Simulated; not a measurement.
# What PBE and r²SCAN cost for Sc3S5

The system is a crystal of composition Sc3S5. A run at the r²SCAN level (8 atoms, 8×8×6 k mesh) finished in 2.1 min, on 1 thread of an Arm Neoverse V1. Every run below took under ten minutes.

Cell: 8 atoms, space group C2/m, edges of 6.392, 6.392 and 8.082 Å, angles of 128.5°, 128.5° and 47.2°, 22.24 Å³ per atom. Single points with forces and stress, computed with an electronic-structure code. Settings: an 8×8×6 k mesh; no spin polarisation. Hardware for each run: 1 thread of an Arm Neoverse V1.
- PBE (plane waves to 420 eV with PAW; also bands on a path, DOS, Bader charges, populations and fields on a grid): 4.8 min; no gap, pressure 0.0 GPa, largest force 0.007 eV/Å
- r²SCAN (plane waves to 500 eV with PAW): 2.1 min; no gap, pressure −0.5 GPa, largest force 0.037 eV/Å

No cost ratio is given, since the runs differ in settings.

The r²SCAN run was launched with `dft run input.yaml --threads 1 --pin off --max-ram 2560MiB --backend cpu --events-out ev --progress --plain --runs-dir out`.

Each time is the wall time of a single run on a shared host, where other jobs can slow it. The times of the program are those of a development build of December 2026. The results hold for the settings shown, and need not be converged.
